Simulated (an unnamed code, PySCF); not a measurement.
Timings for C5H4N2OSe: r²SCAN, CCSD(T) and more

C5H4N2OSe (SMILES COc1nc(C#N)c[se]1) has 13 atoms, and is taken here as neutral and with spin multiplicity 1. A run at the CCSD(T)/def2-SVP level (164 basis functions) finished in 65 s in the unnamed code, on 4 threads of an Arm Neoverse V2.

Neighbour distances include: C–Se 1.86 to 1.91 Å, C–O 1.32 to 1.44 Å, C–N 1.17 to 1.38 Å, C–C 1.38 to 1.43 Å. Single points, run with the unnamed code. Each one ran with 4 threads of an Arm Neoverse V2.

Method   Basis                       Energy (hartree)  Correlation energy (hartree)  Wall time  Notes
MP2      def2-TZVPP (352 functions)  −2777.04604       −1.67537                      11 s       17 frozen orbitals
CCSD(T)  def2-SVP (164 functions)    −2776.10266       −1.46447                      65 s       17 frozen orbitals

No cost ratio is given, since the runs differ in settings.

Another geometry was used too. Neighbour distances include: C–Se 1.86 to 1.91 Å, C–O 1.32 to 1.42 Å, C–N 1.15 to 1.37 Å, C–C 1.37 to 1.41 Å. TDDFT calculation with polarisability, run with PySCF 2.14.0 (with in-house routines). Settings: def2-SVPD (236 functions); density fitting; PBE0 (6 singlets and 2 triplets). Result: lowest singlet excitation 4.62 eV, HOMO–LUMO gap 5.43 eV.

Neighbour distances include: C–Se 1.86 to 1.91 Å, C–O 1.32 to 1.42 Å, C–N 1.15 to 1.37 Å, C–C 1.37 to 1.41 Å. Single point, run with the unnamed code. Settings: def2-SVP (164 functions); no search from other starts. r²SCAN-D4 took 2.1 s on 4 threads of an Arm Neoverse V2. Result: energy −2778.39456 hartree.

The CCSD(T)/def2-SVP run was launched with:
    dft run input.yaml --threads 4 --pin off --max-ram 7830MiB --events-out events.jsonl --progress --plain --runs-dir runs

Times are wall-clock times, each measured once on a host shared with other jobs, which makes it rough. The times of the unnamed code are those of a development build of December 2026. Unless noted, its times include a search for a lower state from other starts. Results belong to these settings; their convergence is not shown here.
